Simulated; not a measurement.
# C2H3IO at 2 levels of theory: results, times and hardware

C2H3IO has 7 atoms, and is taken here with a charge of +1 and with spin multiplicity 2. A run at the CAM-B3LYP-D3(BJ)-ATM/def2-SVPD level (122 basis functions) needed 6.5 s, on 2 threads of an Arm Neoverse V1.

Neighbour distances include: C–I 2.08 Å, C–O 1.34 Å, C–C 1.33 Å, O–H 0.97 Å. Single points, run with an electronic-structure code. Settings: unrestricted; core potential. Each run used 2 threads of an Arm Neoverse V1.
- LDA (def2-TZVPP, 185 functions; also forces): 16 s; energy −448.99490 hartree
- CAM-B3LYP-D3(BJ)-ATM (def2-SVPD, 122 functions): 6.5 s; energy −450.41816 hartree

No ratio is drawn from the two times, since the runs differ in settings.

The CAM-B3LYP-D3(BJ)-ATM/def2-SVPD run was launched with `dft run in.yaml --threads 2 --pin off --events-out ev --progress --plain --max-ram 4352MiB`.

Times are wall-clock times, each measured once on a host shared with other jobs, which makes it rough. The program was a development build of December 2026, and later builds may differ in speed. Unless noted, its times include a search for a lower state from other starts. The results hold for the settings shown, and need not be converged.
